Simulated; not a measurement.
# Timings for CH3BBrFSi: PBE, CCSD(T) and more

CH3BBrFSi has 8 atoms, and is taken here as neutral and with spin multiplicity 1. A run at the CCSD(T)/def2-TZVPP level (225 basis functions) took 2.0 min, on 4 threads of an Arm Neoverse V2.

Neighbour distances include: C–Br 2.09 Å, B–Br 2.19 Å, Si–C 1.87 Å, B–Si 2.00 Å. Single points, run with an electronic-structure code. Each one ran with 4 threads of an Arm Neoverse V2.

| Method | Basis | Energy (hartree) | Correlation energy (hartree) | HOMO–LUMO gap (eV) | Dipole (D) | Wall time | Notes |
| --- | --- | --- | --- | --- | --- | --- | --- |
| PBE-D4 | def2-TZVPP (225 functions) | −3027.52986 | – | 3.35 | 0.70 | 2.2 s | also forces |
| r²SCAN-D4 | def2-TZVPP (225 functions) | −3028.11948 | – | 3.79 | 0.76 | 4.3 s | also forces |
| PBE0-D4 | def2-TZVPP (225 functions) | −3027.64912 | – | 5.46 | – | 2.8 s |  |
| ωB97M-V | def2-TZVPP (225 functions) | −3028.01900 | – | 9.58 | 0.92 | 11 s | also forces |
| ωB97X-V | def2-TZVPP (225 functions) | −3027.90324 | – | 9.90 | – | 7.0 s |  |
| B2PLYP | def2-TZVPP (225 functions) | −3027.61527 | – | – | – | 4.9 s | 17 frozen orbitals |
| MP2 | def2-QZVPP (420 functions) | −3026.39556 | −1.27765 | – | – | 17 s | 17 frozen orbitals |
| CCSD(T) | def2-TZVPP (225 functions) | −3026.03136 | −0.97855 | – | – | 2.0 min | 17 frozen orbitals |

At the same numerical settings on the same kind of machine, r²SCAN-D4/def2-TZVPP took about 2.0 times as long as PBE-D4/def2-TZVPP, and ωB97M-V/def2-TZVPP about 5.1 times. No ratio to PBE-D4/def2-TZVPP is drawn for the other higher levels, since the runs differ in settings.

The CCSD(T)/def2-TZVPP run was launched with `dft run in.yaml --threads 4 --pin off --events-out ev --progress --plain --max-ram 10444MiB`.

Times are wall-clock times, each measured once on a shared host, where other jobs can slow it. The times of the program are those of a development build of December 2026. Unless noted, its times include a search for a lower state from other starts. Results belong to these settings; their convergence is not shown here.
